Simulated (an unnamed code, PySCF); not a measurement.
# C2Br2ClF3 at 14 levels of theory: results, times and hardware

C2Br2ClF3 (SMILES FC(F)(Br)C(F)(Cl)Br) has 8 atoms, and is taken here as neutral and with spin multiplicity 1. A run at the CCSD(T)/def2-TZVPP level (293 basis functions) needed 7.5 s in the unnamed code, on one NVIDIA H100 GPU and 2 threads of an AMD EPYC 7R13 (Zen 3).

Neighbour distances: C–Br 1.93 Å, C–Cl 1.76 Å, C–F 1.33 to 1.34 Å, C–C 1.56 Å. Single points, computed with the unnamed code. Hardware for each run: one NVIDIA H100 GPU and 2 threads of an AMD EPYC 7R13 (Zen 3).

| Method | Basis | Energy (hartree) | Correlation energy (hartree) | HOMO–LUMO gap (eV) | Dipole (D) | Wall time | Notes |
| --- | --- | --- | --- | --- | --- | --- | --- |
| BLYP-D4 | def2-TZVPP (293 functions) | −5984.43464 | – | 4.88 | – | 1.4 s |  |
| revPBE-D4 | def2-TZVPP (293 functions) | −5983.79234 | – | 4.99 | – | 1.4 s |  |
| B97M-V | def2-TZVPP (293 functions) | −5983.26208 | – | 5.69 | – | 2.1 s |  |
| r²SCAN-D4 | def2-TZVPP (293 functions) | −5984.19642 | – | 5.44 | 0.39 | 1.8 s | also forces |
| CAM-B3LYP-D4 | def2-TZVPP (293 functions) | −5984.57833 | – | 9.80 | – | 1.7 s |  |
| HSE06-D4 | def2-TZVPP (293 functions) | −5983.29051 | – | 6.53 | – | 1.7 s |  |
| PBE0-D4 | def2-TZVPP (293 functions) | −5983.30500 | – | 7.31 | – | 1.6 s |  |
| PBE-QIDH | def2-TZVPP (293 functions) | −5982.54425 | – | – | – | 2.0 s | 28 frozen orbitals |
| MP2 | def2-QZVPP (533 functions) | −5981.20189 | −2.55853 | – | – | 4.4 s | 28 frozen orbitals |
| RPA@PBE | def2-TZVPP (293 functions) | −5981.10780 | −2.70439 | – | – | 4.2 s | 28 frozen orbitals |
| CCSD(T) | def2-TZVPP (293 functions) | −5980.41315 | −1.89687 | – | – | 7.5 s | 28 frozen orbitals |

No ratio to BLYP-D4/def2-TZVPP is drawn for the higher levels, because of different settings or a GPU on a shared host.

Neighbour distances: C–Br 1.93 Å, C–Cl 1.76 Å, C–F 1.33 to 1.34 Å, C–C 1.56 Å. Single points, computed with PySCF 2.14.0. Settings: def2-SVP (152 functions). Each run used 1 thread of an Intel Xeon at 2.7 GHz.

| Method | Energy (hartree) | HOMO–LUMO gap (eV) | Dipole (D) |
| --- | --- | --- | --- |
| PBE | −5981.85056 | 5.07 | 0.35 |
| r²SCAN | −5982.96665 | 5.56 | 0.41 |
| PBE0 | −5982.05948 | 7.45 | 0.53 |

The CCSD(T)/def2-TZVPP run was launched with `dft run in.yaml --threads 2 --pin off --events-out ev --progress --plain --max-ram 31744MiB --backend cuda --devices 0, --max-vram 18GiB`.

Times are wall-clock times, each measured once on a host shared with other jobs, which makes it rough. Other jobs may have used the GPU too. The unnamed code was a development build of December 2026, and later builds may differ in speed. Unless noted, its times include a search for a lower state from other starts. The results hold for the settings shown, and need not be converged.
